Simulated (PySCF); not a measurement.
# How long does PBE0 take for C6H8ClFS?

C6H8ClFS (SMILES CSC1CC(F)=C(Cl)C1) has 17 atoms, and is taken here as neutral and with spin multiplicity 1. An NMR calculation at the PBE0/pcSseg-1 level (207 basis functions) took 87 s in PySCF, on 1 thread of an AMD EPYC. Every run below took under five minutes.

Neighbour distances include: C–Cl 1.72 Å, C–S 1.81 to 1.83 Å, C–F 1.34 Å, C–C 1.33 to 1.54 Å. NMR calculations, run with PySCF 2.14.0 (with in-house routines). Settings: pcSseg-1 (207 functions); density fitting. Each one ran with 1 thread of an AMD EPYC.

| Method | Mean C shielding (ppm) | Mean H shielding (ppm) | HOMO–LUMO gap (eV) | Wall time | Notes |
| --- | --- | --- | --- | --- | --- |
| B97-2 | 115.3 | 29.04 | 6.61 | 91 s | continuum solvent, methanol |
| PBE0 | 115.0 | 29.12 | 6.89 | 87 s |  |

No ratio is drawn from the two times, since the runs differ in settings.

Times are wall-clock times, each measured once on a shared host, where other jobs can slow it. The results hold for the settings shown, and need not be converged.
